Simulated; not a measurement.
# Er2SeO2: results and run times by method

The system is a crystal of composition Er2SeO2. A run at the r²SCAN level (5 atoms, 6×6×3 k mesh) finished in 13 s, on 8 threads of an Arm Neoverse V2. Every run below took under five minutes.

Cell: 5 atoms, space group P-3m1, edges of 3.847, 3.847 and 6.552 Å, angles of 90°, 90° and 120°, 16.79 Å³ per atom. Single points with forces, stress and populations, computed with an electronic-structure code. Settings: a 6×6×3 k mesh.

| Method | Basis | Gap (eV) | Pressure (GPa) | Largest force (eV/Å) | Wall time | Hardware | Notes |
| --- | --- | --- | --- | --- | --- | --- | --- |
| LDA | PAW, 420 eV | none | −9.3 | 1.569 | 2.1 s | 4 threads, Intel Xeon Platinum 8488C (Sapphire Rapids) | no spin polarisation |
| PBE | PAW, 420 eV | 0.40 | 1.7 | – | 3.5 min | 4 threads, Arm Neoverse V2 | spin-polarised; also fields on a grid |
| r²SCAN | PAW, 500 eV | 1.85 | −0.8 | – | 13 s | 8 threads, Arm Neoverse V2 | spin-polarised |

No ratio to PBE is drawn for r²SCAN, since the runs differ in hardware and settings. The forces show that the atoms are well away from equilibrium.

The r²SCAN run was launched with `dft run input.yaml --threads 8 --pin off --max-ram 12288MiB --backend cpu --events-out ev --progress --plain --runs-dir out`.

Times are wall-clock times, each measured once on a shared host, where other jobs can slow it. The program was a development build of December 2026, and later builds may differ in speed. With spin, its times can include a search for a lower state. Gaps are read on the k mesh, which can miss the band edges. Some runs may not have reached the lowest state. Results belong to these settings; their convergence is not shown here.
